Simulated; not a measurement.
# Timings for Zr2Se4: PBE, RPA@PBE and more

Zr2Se4 has 6 atoms, and is taken here as neutral and with spin multiplicity 1. A run at the RPA@PBE/def2-TZVP level (272 basis functions) finished in 20 s, on 4 threads of an Arm Neoverse V2, building on an earlier run. Every run below took under a minute.

Neighbour distances: Zr–Zr 2.90 Å, Zr–Se 2.37 to 2.69 Å. Single points, computed with an electronic-structure code. Settings: def2-TZVP (272 functions); no search from other starts; core potential; started from an earlier run. Each one ran with 4 threads of an Arm Neoverse V2.
- PBE-D4: 8.0 s; energy −9699.25114 hartree, HOMO–LUMO gap 0.80 eV
- revPBE-D4: 8.5 s; energy −9699.94869 hartree, HOMO–LUMO gap 0.83 eV
- r²SCAN-D4 (also forces): 21 s; energy −9700.65094 hartree, HOMO–LUMO gap 1.07 eV, dipole 8.84 D
- PBE0-D4: 19 s; energy −9699.48619 hartree, HOMO–LUMO gap 2.28 eV
- MP2 (36 frozen orbitals): 19 s; energy −9694.43240 hartree, correlation energy −1.71979 hartree
- RPA@PBE (36 frozen orbitals): 20 s; energy −9695.03508 hartree, correlation energy −2.45820 hartree

No ratio to PBE-D4 is drawn for the higher levels, because of different settings or a start from an earlier run.

The RPA@PBE run was launched with `dft run in.yaml --threads 4 --pin off --events-out ev --progress --plain --max-ram 8704MiB`.

Times are wall-clock times, each measured once on a host shared with other jobs, which makes it rough. The program was a development build of December 2026, and later builds may differ in speed. Results belong to these settings; their convergence is not shown here.
